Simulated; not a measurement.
# AgCu4: results and run times by method

AgCu4 has 5 atoms, and is taken here with a charge of +1 and with spin multiplicity 1. A run at the CCSD(T)/def2-SVP level (155 basis functions) took 34 s, on 4 threads of an Intel Xeon Platinum 8375C (Ice Lake), building on an earlier run.

Neighbour distances: Ag–Cu 2.47 to 2.76 Å, Cu–Cu 2.30 to 2.39 Å. Single points, computed with an electronic-structure code. Settings: no search from other starts. Hardware for each run: 4 threads of an Intel Xeon Platinum 8375C (Ice Lake).

| Method | Basis | Energy (hartree) | Correlation energy (hartree) | HOMO–LUMO gap (eV) | Wall time | Notes |
| --- | --- | --- | --- | --- | --- | --- |
| PBE-D4 | def2-TZVP (220 functions) | −6708.01833 | – | 1.18 | 3.5 s | core potential; started from an earlier run; also forces |
| revPBE-D4 | def2-TZVP (220 functions) | −6708.64212 | – | 1.19 | 2.9 s | core potential; started from an earlier run |
| r²SCAN-D4 | def2-TZVP (220 functions) | −6708.95266 | – | 1.37 | 6.0 s | core potential; started from an earlier run |
| HF | STO-3G (99 functions) | −11627.90969 | – | 5.67 | 11 s |  |
| B3LYP-D4 | def2-TZVP (220 functions) | −6709.20989 | – | 2.24 | 6.0 s | core potential; started from an earlier run |
| PBE0-D4 | def2-TZVP (220 functions) | −6707.96632 | – | 2.58 | 7.5 s | core potential; started from an earlier run |
| ωB97X-V | def2-TZVP (220 functions) | −6708.24777 | – | 6.09 | 13 s | core potential; started from an earlier run |
| MP2 | def2-TZVP (220 functions) | −6703.90053 | −2.21533 | – | 7.5 s | 36 frozen orbitals; core potential; started from an earlier run |
| CCSD(T) | def2-SVP (155 functions) | −6702.26207 | −1.52071 | – | 34 s | 36 frozen orbitals; core potential; started from an earlier run |

No ratio to PBE-D4/def2-TZVP is drawn for the higher levels, since the runs differ in settings.

The CCSD(T)/def2-SVP run was launched with `dft run in.yaml --threads 4 --pin off --events-out ev --progress --plain --max-ram 4787MiB`.

Times are wall-clock times, each measured once on a shared host, where other jobs can slow it. The times of the program are those of a development build of December 2026. The results hold for the settings shown, and need not be converged.
